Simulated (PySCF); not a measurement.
# Timings for Cs9: BP86, CAM-B3LYP and more

Cs9 has 9 atoms, and is taken here with a charge of +1 and with spin multiplicity 1. A run at the CAM-B3LYP level (216 basis functions) finished in 34 s in PySCF, on 8 threads of an Arm Neoverse N1, building on an earlier run. Every run below took under five minutes.

Neighbour distances: Cs–Cs 5.32 to 5.41 Å. Single points with forces, computed with PySCF 2.14.0. Settings: Cs def2-SVP with ECP46 (216 functions); density fitting; started from an earlier run. Each run used 8 threads of an Arm Neoverse N1.

| Method | Energy (hartree) | HOMO–LUMO gap (eV) | Wall time |
| --- | --- | --- | --- |
| BP86 | −181.70438 | 0.80 | 75 s |
| M06-L | −181.20609 | 0.60 | 35 s |
| TPSS | −181.35362 | 0.79 | 28 s |
| CAM-B3LYP | −180.97565 | 2.34 | 34 s |

No ratio to BP86 is drawn for M06-L, TPSS or CAM-B3LYP, because of a start from an earlier run.

The CAM-B3LYP run was launched with `OMP_NUM_THREADS=8 python run.py`.

Each time is the wall time of a single run on a host shared with other jobs, which makes it rough. The results hold for the settings shown, and need not be converged.
